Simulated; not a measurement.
# Timings for Hf31O63Cl: PBE and r²SCAN

The system is a supercell of composition Hf31O63Cl. A run at the r²SCAN level (95 atoms, 1×1×1 k mesh) took 6.5 s, on one NVIDIA H100 GPU and 4 threads of an AMD EPYC 7R13 (Zen 3). Every run below took under ten seconds.

Cell: 95 atoms, edges of 10.323, 10.425 and 10.705 Å, angles of 90°, 99.7° and 90°, 11.96 Å³ per atom. Single points with forces, computed with an electronic-structure code. Settings: a 1×1×1 k mesh; spin-polarised; total moment held. Hardware for each run: one NVIDIA H100 GPU and 4 threads of an AMD EPYC 7R13 (Zen 3).

| Method | Basis | Gap (eV) | Largest force (eV/Å) | Net moment (μB) | Wall time | Notes |
| --- | --- | --- | --- | --- | --- | --- |
| PBE | PAW (an earlier set), 420 eV | 0.07 | 0.026 | 1.00 | 3.6 s | started from an earlier run |
| r²SCAN | PAW (an earlier set), 500 eV | 0.09 | 0.464 | 1.00 | 6.5 s |  |

No ratio is drawn from the two times, since the runs differ in settings.

Each time is the wall time of a single run on a shared host, where other jobs can slow it. Other jobs may have used the GPU too. The program was a development build of December 2026, and later builds may differ in speed. With spin, its times can include a search for a lower state. Gaps lie between the cell's highest filled and lowest empty level on the k mesh. Results belong to these settings; their convergence is not shown here.
